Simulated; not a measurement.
# What r²SCAN and CCSD(T) cost for C7H6O

C7H6O (SMILES C#Cc1ccoc1C) has 14 atoms, and is taken here as neutral and with spin multiplicity 1. A run at the CCSD(T)/def2-SVP level (142 basis functions) finished in 32 s, on 4 threads of an Arm Neoverse V2. Every run below took under a minute.

Neighbour distances: C–O 1.35 Å, C–C 1.21 to 1.48 Å, C–H 1.07 to 1.10 Å. Single points, run with an electronic-structure code. Each run used 4 threads of an Arm Neoverse V2.

| Method | Basis | Energy (hartree) | Correlation energy (hartree) | Wall time | Notes |
| --- | --- | --- | --- | --- | --- |
| MP2 | def2-TZVPP (332 functions) | −344.80352 | −1.33002 | 10 s | 8 frozen orbitals |
| CCSD(T) | def2-SVP (142 functions) | −344.26820 | −1.18022 | 32 s | 8 frozen orbitals |

No ratio is drawn from the two times, since the runs differ in settings.

Another geometry was used too. Neighbour distances: C–O 1.35 Å, C–C 1.20 to 1.49 Å, C–H 1.05 to 1.09 Å. Single point, computed with an electronic-structure code. Settings: def2-SVP (142 functions); no search from other starts. r²SCAN-D4 took 1.6 s on 4 threads of an Arm Neoverse V2. Result: energy −345.03900 hartree.

The CCSD(T)/def2-SVP run was launched with `dft run input.yaml --threads 4 --pin off --max-ram 7830MiB --events-out events.jsonl --progress --plain --runs-dir runs`.

Each time is the wall time of a single run on a shared host, where other jobs can slow it. The program was a development build of December 2026, and later builds may differ in speed. Unless noted, its times include a search for a lower state from other starts. Results belong to these settings; their convergence is not shown here.
